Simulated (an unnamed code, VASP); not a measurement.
# C8H4: results and run times by method

The system is a slab of composition C8H4. A run at the HSE06 level (12 atoms, 4×3×1 k mesh) finished in 14 min in VASP, with 1 MPI rank on an Intel Xeon Platinum 8259CL (Cascade Lake).

Starting cell: 12 atoms, edges of 2.460, 19.424 and 12.757 Å, angles of 90°. Relaxations of the atoms, computed with the unnamed code. Further output: fields on a grid. Settings: a 12×1×1 k mesh; no spin polarisation.
- PBE (plane waves to 420 eV with PAW): gap 1.49 eV
- r²SCAN (plane waves to 500 eV with PAW): gap 1.69 eV

Another structure of this composition: 12 atoms, edges of 2.513, 3.554 and 19.269 Å, angles of 90°. Single points with forces and stress, computed with VASP 6.6.1. Settings: plane waves to 520 eV with PAW (C, H); no spin polarisation.
- PBEsol (6×4×1 mesh): 75 s with 1 MPI rank on an Intel Xeon Platinum 8488C (Sapphire Rapids); gap 2.35 eV, largest force 0.037 eV/Å
- HSE06 (4×3×1 mesh; PRECFOCK = Fast): 14 min with 1 MPI rank on an Intel Xeon Platinum 8259CL (Cascade Lake); gap 3.17 eV, largest force 0.397 eV/Å

No ratio is drawn from the two times, since the runs differ in hardware and settings. The time of HSE06 includes a first step with PBE, which took 1.7 min.

Each step of the HSE06 run was launched with `mpirun -np 1 vasp_std > vasp.out`.

Each time is the wall time of a single run on a shared host, where other jobs can slow it. The unnamed code was a development build of December 2026. Gaps lie between the cell's highest filled and lowest empty level on the k mesh. The results hold for the settings shown, and need not be converged.
